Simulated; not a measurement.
# The cost of calculations on GaN2H4F

GaN2H4F has 8 atoms, and is taken here as neutral and with spin multiplicity 1. A run at the CCSD(T)/def2-TZVP level (165 basis functions) needed 65 s, on 2 threads of an Arm Neoverse V1. Every run below took under five minutes.

Neighbour distances: Ga–F 1.76 Å, Ga–N 1.74 to 2.10 Å, N–H 1.02 to 1.03 Å. Single points, computed with an electronic-structure code. Hardware for each run: 2 threads of an Arm Neoverse V1.

| Method | Basis | Energy (hartree) | Correlation energy (hartree) | HOMO–LUMO gap (eV) | Dipole (D) | Wall time | Notes |
| --- | --- | --- | --- | --- | --- | --- | --- |
| PBE0 | def2-TZVPD (204 functions) | −2136.24869 | – | 4.72 | 4.86 | 6.6 s | also forces |
| CCSD(T) | def2-TZVP (165 functions) | −2134.97090 | −0.95887 | – | – | 65 s | 12 frozen orbitals |

No cost ratio is given, since the runs differ in settings.

Another geometry was used too. Neighbour distances: Ga–F 1.76 Å, Ga–N 1.75 to 2.23 Å, N–H 1.02 Å. Single point, computed with an electronic-structure code. Settings: def2-SVP (94 functions); no search from other starts. r²SCAN-D4 took 1.7 s on 2 threads of an Arm Neoverse V1. Result: energy −2136.10345 hartree.

The CCSD(T)/def2-TZVP run was launched with `dft run input.yaml --threads 2 --pin off --max-ram 4350MiB --events-out events.jsonl --progress --plain --runs-dir runs`.

Each time is the wall time of a single run on a shared host, where other jobs can slow it. The times of the program are those of a development build of December 2026. Unless noted, its times include a search for a lower state from other starts. The results hold for the settings shown, and need not be converged.
